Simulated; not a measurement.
# CH2O2Se: results and run times by method

CH2O2Se has 6 atoms, and is taken here with a charge of +1 and with spin multiplicity 2. A run at the CCSD(T)/cc-pVDZ level (79 basis functions) needed 77 s, on 1 thread of an Arm Neoverse V1. Every run below took under five minutes.

Neighbour distances: C–Se 1.92 Å, C–O 1.19 to 1.34 Å, Se–H 1.47 Å, O–H 0.97 Å. Single points, run with an electronic-structure code. Settings: cc-pVDZ (79 functions); unrestricted. Each run used 1 thread of an Arm Neoverse V1.

| Method | Energy (hartree) | Correlation energy (hartree) | Wall time | Notes |
| --- | --- | --- | --- | --- |
| PBE | −2590.39354 | – | 19 s |  |
| revPBE | −2590.70337 | – | 19 s |  |
| r²SCAN | −2590.84299 | – | 41 s |  |
| HF | −2588.26122 | – | 12 s |  |
| B3LYP | −2590.97556 | – | 20 s |  |
| PBE0 | −2590.45947 | – | 19 s |  |
| ωB97M-V | −2590.75455 | – | 1.9 min |  |
| B2PLYP | −2590.36068 | – | 25 s | 12 frozen orbitals |
| MP2 | −2588.86877 | −0.60755 | 9.9 s | 12 frozen orbitals |
| RPA@PBE | −2589.15485 | −0.96252 | 29 s | 12 frozen orbitals |
| CCSD(T) | −2588.91411 | −0.65289 | 77 s | 12 frozen orbitals |

No ratio to PBE is drawn for the higher levels, because of different settings or searches for a lower state. MP2 gives 93 % of the correlation energy of CCSD(T).

The CCSD(T) run was launched with `dft run input.yaml --threads 1 --pin off --max-ram 2610MiB --events-out events.jsonl --progress --plain --runs-dir runs`.

Each time is the wall time of a single run on a host shared with other jobs, which makes it rough. The program was a development build of December 2026, and later builds may differ in speed. Unless noted, its times include a search for a lower state from other starts. The results hold for the settings shown, and need not be converged.
